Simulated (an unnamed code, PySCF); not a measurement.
# C6H6O3 at 4 levels of theory: results, times and hardware

C6H6O3 (SMILES C#CC(C=O)C(=O)OC) has 15 atoms, and is taken here as neutral and with spin multiplicity 1. A run at the CCSD(T)/def2-SVP level (156 basis functions) needed 3.0 min in the unnamed code, on 2 threads of an Intel Xeon at 2.5 GHz (Skylake/Cascade Lake).

Neighbour distances: C–O 1.21 to 1.44 Å, C–C 1.22 to 1.56 Å, C–H 1.08 to 1.13 Å. Single points, computed with the unnamed code. Each run used 2 threads of an Intel Xeon at 2.5 GHz (Skylake/Cascade Lake).
- MP2 (def2-TZVPP, 363 functions; 9 frozen orbitals): 66 s; energy −457.02689 hartree, correlation energy −1.63656 hartree
- CCSD(T) (def2-SVP, 156 functions; 9 frozen orbitals): 3.0 min; energy −456.28090 hartree, correlation energy −1.42203 hartree

No ratio is drawn from the two times, since the runs differ in settings.

Another geometry was used too. Neighbour distances: C–O 1.19 to 1.42 Å, C–C 1.20 to 1.53 Å, C–H 1.05 to 1.11 Å. NMR calculation, computed with PySCF 2.14.0 (with in-house routines). Settings: pcSseg-1 (183 functions); density fitting; continuum solvent, benzene; PBE0. Result: mean C shielding 78.5 ppm, mean H shielding 27.00 ppm, HOMO–LUMO gap 6.58 eV.

Another geometry was used too. Neighbour distances: C–O 1.19 to 1.42 Å, C–C 1.20 to 1.53 Å, C–H 1.05 to 1.10 Å. Single point, computed with the unnamed code. Settings: def2-SVP (156 functions); no search from other starts. r²SCAN-D4 took 6.6 s on 2 threads of an Intel Xeon at 2.5 GHz (Skylake/Cascade Lake). Result: energy −457.24250 hartree, HOMO–LUMO gap 4.23 eV.

The CCSD(T)/def2-SVP run was launched with `dft run input.yaml --threads 2 --pin off --max-ram 5220MiB --events-out events.jsonl --progress --plain --runs-dir runs`.

Times are wall-clock times, each measured once on a host shared with other jobs, which makes it rough. The unnamed code was a development build of December 2026, and later builds may differ in speed. Unless noted, its times include a search for a lower state from other starts. Results belong to these settings; their convergence is not shown here.
